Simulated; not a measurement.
C6H3N3O: results and run times by method

C6H3N3O (SMILES N#Cc1ncncc1C=O) has 13 atoms, and is taken here as neutral and with spin multiplicity 1. A run at the CCSD(T)/def2-SVP level (155 basis functions) took 2.2 min, on 2 threads of an Arm Neoverse V1. Every run below took under five minutes.

Neighbour distances: C–O 1.20 Å, C–N 1.16 to 1.33 Å, C–C 1.40 to 1.49 Å, C–H 1.10 to 1.12 Å. Single points, computed with an electronic-structure code. Each one ran with 2 threads of an Arm Neoverse V1.

Method   Basis                       Energy (hartree)  Correlation energy (hartree)  Wall time  Notes
MP2      def2-TZVPP (352 functions)  −469.01745        −1.70807                      31 s       10 frozen orbitals
CCSD(T)  def2-SVP (155 functions)    −468.26368        −1.49019                      2.2 min    10 frozen orbitals

No cost ratio is given, since the runs differ in settings.

Another geometry was used too. Neighbour distances: C–O 1.20 Å, C–N 1.14 to 1.33 Å, C–C 1.40 to 1.47 Å, C–H 1.08 to 1.11 Å. Single point, run with an electronic-structure code. Settings: def2-SVP (155 functions); no search from other starts. r²SCAN-D4 took 4.5 s on 2 threads of an Arm Neoverse V1. Result: energy −469.26661 hartree, HOMO–LUMO gap 2.87 eV.

The CCSD(T)/def2-SVP run was launched with:
    dft run input.yaml --threads 2 --pin off --max-ram 5220MiB --events-out events.jsonl --progress --plain --runs-dir runs

Each time is the wall time of a single run on a host shared with other jobs, which makes it rough. The program was a development build of December 2026, and later builds may differ in speed. Unless noted, its times include a search for a lower state from other starts. Results belong to these settings; their convergence is not shown here.
